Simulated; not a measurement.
# Timings for AlAsH2: PBE, CCSDTQ and more

AlAsH2 has 4 atoms, and is taken here with a charge of +1 and with spin multiplicity 2. A run at the CCSDTQ/cc-pVDZ level (55 basis functions) finished in 25 s, on one NVIDIA H100 GPU and 2 threads of an AMD EPYC 7R13 (Zen 3). Every run below took under a minute.

Neighbour distances: Al–As 2.47 Å, As–H 1.52 Å. Single points, computed with an electronic-structure code.

| Method | Basis | Energy (hartree) | Correlation energy (hartree) | Wall time | Hardware | Notes |
| --- | --- | --- | --- | --- | --- | --- |
| PBE | cc-pVTZ (105 functions) | −2478.77947 | – | 3.7 s | 1 × NVIDIA H100 + 2 threads, AMD EPYC 7R13 (Zen 3) | unrestricted |
| r²SCAN | cc-pVTZ (105 functions) | −2479.21389 | – | 5.5 s | 1 × NVIDIA H100 + 2 threads, AMD EPYC 7R13 (Zen 3) | unrestricted |
| HF | cc-pVTZ (105 functions) | −2477.06944 | – | 2.3 s | 1 thread, AMD EPYC 7R13 (Zen 3) | unrestricted |
| B3LYP | cc-pVTZ (105 functions) | −2479.32120 | – | 7.5 s | 1 × NVIDIA H100 + 2 threads, AMD EPYC 7R13 (Zen 3) | unrestricted |
| PBE0 | cc-pVTZ (105 functions) | −2478.86698 | – | 7.0 s | 1 × NVIDIA H100 + 2 threads, AMD EPYC 7R13 (Zen 3) | unrestricted |
| ωB97M-V | cc-pVTZ (105 functions) | −2479.10970 | – | 4.1 s | 1 × NVIDIA H100 + 2 threads, AMD EPYC 7R13 (Zen 3) | unrestricted |
| B2PLYP | cc-pVTZ (105 functions) | −2478.72369 | – | 6.0 s | 1 × NVIDIA H100 + 2 threads, AMD EPYC 7R13 (Zen 3) | 19 frozen orbitals; unrestricted |
| RPA@PBE | cc-pVTZ (105 functions) | −2477.39107 | −0.35279 | 5.5 s | 1 × NVIDIA H100 + 2 threads, AMD EPYC 7R13 (Zen 3) | 19 frozen orbitals; unrestricted |
| CCSD(T) | cc-pVTZ (105 functions) | −2477.27640 | −0.20694 | 3.0 s | 1 × NVIDIA H100 + 2 threads, AMD EPYC 7R13 (Zen 3) | 19 frozen orbitals; unrestricted |
| CCSDT(Q) | cc-pVTZ (105 functions) | −2477.27803 | −0.20857 | 13 s | 1 × NVIDIA H100 + 2 threads, AMD EPYC 7R13 (Zen 3) | 19 frozen orbitals; unrestricted |
| CCSDTQ | cc-pVDZ (55 functions) | −2477.16196 | −0.18210 | 25 s | 1 × NVIDIA H100 + 2 threads, AMD EPYC 7R13 (Zen 3) | 19 frozen orbitals; restricted open-shell |

No ratio to PBE/cc-pVTZ is drawn for the higher levels, because of different settings or searches for a lower state. CCSDT(Q)/cc-pVTZ lies 1.63 millihartree below CCSD(T)/cc-pVTZ.

The CCSDTQ/cc-pVDZ run was launched with `dft run in.yaml --threads 2 --pin off --events-out ev --progress --plain --max-ram 16896MiB --backend cuda --devices 0, --max-vram 18GiB`.

Times are wall-clock times, each measured once on a shared host, where other jobs can slow it. Other jobs may have used the GPU too. The program was a development build of December 2026, and later builds may differ in speed. Unless noted, its times include a search for a lower state from other starts. Results belong to these settings; their convergence is not shown here.
